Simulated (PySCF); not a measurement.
C5H5F3: results and run times by method

C5H5F3 (SMILES CCC#CC(F)(F)F) has 13 atoms, and is taken here as neutral and with spin multiplicity 1. An NMR calculation at the PBE0/pcSseg-1 level (161 basis functions) took 16 s in PySCF, on 1 thread of an Arm Neoverse V2. Every run below took under five minutes.

Neighbour distances: C–F 1.33 to 1.34 Å, C–C 1.21 to 1.53 Å, C–H 1.10 Å. NMR calculations, computed with PySCF 2.14.0 (with in-house routines). Settings: density fitting. Each run used 1 thread of an Arm Neoverse V2.

Method  Basis                     Mean C shielding (ppm)  Mean H shielding (ppm)  HOMO–LUMO gap (eV)  Wall time  Notes
PBE0    pcSseg-1 (161 functions)  121.0                   29.64                   8.56                16 s       also field gradients
WP04    pcSseg-2 (358 functions)  107.5                   29.96                   7.45                59 s

No cost ratio is given, since the runs differ in settings.

Times are wall-clock times, each measured once on a host shared with other jobs, which makes it rough. The results hold for the settings shown, and need not be converged.
